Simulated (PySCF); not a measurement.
# How long does PBE0 take for C4H8BOP?

C4H8BOP (SMILES [PH3+][BH2-]c1ccco1) has 15 atoms, and is taken here as neutral and with spin multiplicity 1. An NMR calculation at the PBE0/pcSseg-1 level (166 basis functions) needed 56 s in PySCF, on 1 thread of an Intel Xeon at 2.5 GHz. Every run below took under five minutes.

Neighbour distances include: B–P 1.94 Å, C–O 1.35 to 1.37 Å, C–C 1.36 to 1.43 Å, B–C 1.59 Å. TDDFT calculation with polarisability, run with PySCF 2.14.0 (with in-house routines). Settings: def2-SVPD (211 functions); density fitting; continuum solvent, benzene. CAM-B3LYP (6 singlets) took 70 s on 1 thread of an Intel Xeon at 2.5 GHz. Result: lowest singlet excitation 5.76 eV, HOMO–LUMO gap 8.20 eV.

The geometry is the same as above. NMR calculation, run with PySCF 2.14.0 (with in-house routines). Settings: pcSseg-1 (166 functions); density fitting; continuum solvent, water. PBE0 took 56 s on 1 thread of an Intel Xeon at 2.5 GHz. Result: mean C shielding 47.3 ppm, mean H shielding 26.36 ppm, HOMO–LUMO gap 6.66 eV.

Times are wall-clock times, each measured once on a shared host, where other jobs can slow it. Results belong to these settings; their convergence is not shown here.
